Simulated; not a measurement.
# What PBE and HSE06 cost for CdZnSeS

The system is a crystal of composition CdZnSeS. A run at the HSE06 level (4 atoms, 6×6×4 k mesh) took 3.3 min, on one NVIDIA H100 GPU and 2 threads of an AMD EPYC 7R13 (Zen 3). Every run below took under five minutes.

Cell: 4 atoms, space group P3m1, edges of 4.108, 4.108 and 6.828 Å, angles of 90°, 90° and 120°, 24.94 Å³ per atom. Single points with forces and stress, run with an electronic-structure code. Settings: no spin polarisation.

| Method | Basis | k mesh | Gap (eV) | Pressure (GPa) | Largest force (eV/Å) | Wall time | Hardware | Notes |
| --- | --- | --- | --- | --- | --- | --- | --- | --- |
| PBE | PAW, 420 eV | 6×6×4 | 0.58 | −0.4 | 0.038 | 12 s | 1 thread, Arm Neoverse N1 |  |
| r²SCAN | PAW, 500 eV | 8×8×4 | 1.06 | −2.2 | 0.089 | 37 s | 1 thread, Intel Xeon at 2.3 GHz | also bands on a path |
| HSE06 | PAW, 420 eV | 6×6×4 | 1.57 | −1.6 | 0.083 | 3.3 min | 1 × NVIDIA H100 + 2 threads, AMD EPYC 7R13 (Zen 3) | also bands on a path |
| PBE0 | PAW, 420 eV | 6×6×4 | 2.19 | −1.7 | 0.083 | 2.2 min | 1 × NVIDIA H100 + 2 threads, AMD EPYC 7R13 (Zen 3) | also bands on a path |

No ratio to PBE is drawn for r²SCAN, HSE06 or PBE0, since the runs differ in hardware and settings. From PBE to HSE06 the gap goes from 0.58 to 1.57 eV.

Starting cell: 4 atoms, space group P3m1, edges of 4.090, 4.090 and 6.827 Å, angles of 90°, 90° and 120°, 24.73 Å³ per atom. Relaxations of cell and atoms, run with an electronic-structure code. Settings: a 6×6×4 k mesh; no spin polarisation. Hardware for each run: 2 threads of an Arm Neoverse V1.

| Method | Basis | Relaxed volume (Å³/atom) | Gap (eV) | Wall time |
| --- | --- | --- | --- | --- |
| PBEsol | PAW, 420 eV | 23.42 | 0.59 | 20 s |
| r²SCAN | PAW, 500 eV | 23.97 | 1.15 | 60 s |

No cost ratio is given, since the runs differ in settings.

The r²SCAN (relaxation) run was launched with `dft run input.yaml --threads 2 --pin off --max-ram 2211MiB --backend cpu --events-out ev --progress --plain --runs-dir out`.

Times are wall-clock times, each measured once on a shared host, where other jobs can slow it. Other jobs may have used the GPU too. The times of the program are those of a development build of December 2026. Gaps are read on the k mesh, which can miss the band edges. The results hold for the settings shown, and need not be converged.
